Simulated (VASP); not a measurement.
# Mg5H2O6: results and run times by method

The system is a crystal of composition Mg5H2O6. A run at the r²SCAN level (13 atoms, 8×8×2 k mesh) finished in 6.8 min in VASP, with 1 MPI rank on an AMD EPYC 7R13 (Zen 3). Every run below took under ten minutes.

Cell: 13 atoms, space group P-3m1, edges of 3.007, 3.007 and 14.538 Å, angles of 90°, 90° and 120°, 8.76 Å³ per atom. Single points with forces, stress and field gradients, run with VASP 6.6.1. Settings: an 8×8×2 k mesh; no spin polarisation.
- PBEsol (plane waves to 750 eV with PAW (H, Mg_sv, O)): 5.8 min with 1 MPI rank on an Intel Xeon Platinum 8259CL (Cascade Lake); gap 4.13 eV, pressure 1.3 GPa, largest force 0.625 eV/Å
- r²SCAN (plane waves to 520 eV with PAW (H, Mg, O)): 6.8 min with 1 MPI rank on an AMD EPYC 7R13 (Zen 3); gap 4.96 eV, pressure −0.7 GPa, largest force 0.075 eV/Å

No cost ratio is given, since the runs differ in hardware and settings. The time of r²SCAN includes a first step with PBE, which took 62 s.

Each step of the r²SCAN run was launched with `mpirun -np 1 vasp_std > vasp.out`.

Times are wall-clock times, each measured once on a host shared with other jobs, which makes it rough. Gaps are read on the k mesh, which can miss the band edges. The results hold for the settings shown, and need not be converged.
